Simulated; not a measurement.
# What HF and r²SCAN cost for Si2NH4Br

Si2NH4Br (SMILES [SiH3]N=[SiH]Br) has 8 atoms, and is taken here as neutral and with spin multiplicity 1. A run at the r²SCAN-D4/def2-SVP level (102 basis functions) finished in 6.0 s, on 2 threads of an Intel Xeon at 2.5 GHz (Skylake/Cascade Lake).

Neighbour distances: Si–Br 2.22 Å, Si–N 1.60 to 1.73 Å, Si–H 1.44 to 1.47 Å. Single points, run with an electronic-structure code. Hardware for each run: 2 threads of an Intel Xeon at 2.5 GHz (Skylake/Cascade Lake).
- r²SCAN-D4 (def2-SVP, 102 functions; no search from other starts): 6.0 s; energy −3209.70510 hartree
- HF (STO-3G, 45 functions): 1.6 s; energy −3171.92559 hartree

No cost ratio is given, since the runs differ in settings.

The r²SCAN-D4/def2-SVP run was launched with `dft run input.yaml --threads 2 --pin off --max-ram 4350MiB --events-out events.jsonl --progress --plain --runs-dir runs`.

Each time is the wall time of a single run on a host shared with other jobs, which makes it rough. The times of the program are those of a development build of December 2026. Unless noted, its times include a search for a lower state from other starts. The results hold for the settings shown, and need not be converged.
